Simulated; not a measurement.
# The cost of calculations on Ba3Mg2

The system is a crystal of composition Ba3Mg2. A run at the r²SCAN level (5 atoms, 6×6×4 k mesh) finished in 33 s, on 1 thread of an Arm Neoverse V1.

Cell: 5 atoms, space group P-3m1, edges of 6.131, 6.131 and 7.557 Å, angles of 90°, 90° and 120°, 49.20 Å³ per atom. Single points with forces and stress, run with an electronic-structure code. Settings: a 6×6×4 k mesh; no spin polarisation. Hardware for each run: 1 thread of an Arm Neoverse V1.
- PBE (plane waves to 420 eV with PAW; also bands on a path, DOS, Bader charges, populations and fields on a grid): 86 s; no gap, pressure 0.0 GPa, largest force 0.009 eV/Å
- r²SCAN (plane waves to 500 eV with PAW): 33 s; no gap, pressure 0.1 GPa, largest force 0.047 eV/Å

No cost ratio is given, since the runs differ in settings.

The r²SCAN run was launched with `dft run input.yaml --threads 1 --pin off --max-ram 2560MiB --backend cpu --events-out ev --progress --plain --runs-dir out`.

Each time is the wall time of a single run on a shared host, where other jobs can slow it. The times of the program are those of a development build of December 2026. The results hold for the settings shown, and need not be converged.
